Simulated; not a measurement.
# The cost of calculations on C4H6F4

C4H6F4 has 14 atoms, and is taken here with a charge of +1 and with spin multiplicity 2. A run at the CCSD(T)/def2-TZVPP level (332 basis functions) took 7.0 min, on one NVIDIA H100 GPU and 2 threads of an AMD EPYC 7R13 (Zen 3). Every run below took under ten minutes.

Neighbour distances: C–F 1.36 to 1.38 Å, C–C 1.50 to 1.52 Å, C–H 1.09 Å. Single points, computed with an electronic-structure code. Settings: unrestricted. Each one ran with one NVIDIA H100 GPU and 2 threads of an AMD EPYC 7R13 (Zen 3).

| Method | Basis | Energy (hartree) | Correlation energy (hartree) | Wall time | Notes |
| --- | --- | --- | --- | --- | --- |
| PBE-D4 | def2-TZVPP (332 functions) | −554.67773 | – | 20 s |  |
| r²SCAN-D4 | def2-TZVPP (332 functions) | −554.99245 | – | 29 s |  |
| B3LYP-D4 | def2-TZVPP (332 functions) | −555.24552 | – | 22 s |  |
| PBE0-D4 | def2-TZVPP (332 functions) | −554.66894 | – | 25 s |  |
| ωB97M-V | def2-TZVPP (332 functions) | −555.05227 | – | 49 s |  |
| B2PLYP | def2-TZVPP (332 functions) | −554.86672 | – | 39 s | 8 frozen orbitals |
| MP2 | def2-QZVPP (636 functions) | −554.33775 | −1.79982 | 48 s | 8 frozen orbitals |
| CCSD(T) | def2-TZVPP (332 functions) | −554.27203 | −1.75815 | 7.0 min | 8 frozen orbitals |

No ratio to PBE-D4/def2-TZVPP is drawn for the higher levels, because of different settings or searches for a lower state.

The CCSD(T)/def2-TZVPP run was launched with `dft run in.yaml --threads 2 --pin off --events-out ev --progress --plain --max-ram 32768MiB --backend cuda --devices 0, --max-vram 18GiB`.

Times are wall-clock times, each measured once on a shared host, where other jobs can slow it. Other jobs may have used the GPU too. The times of the program are those of a development build of December 2026. Unless noted, its times include a search for a lower state from other starts. The results hold for the settings shown, and need not be converged.
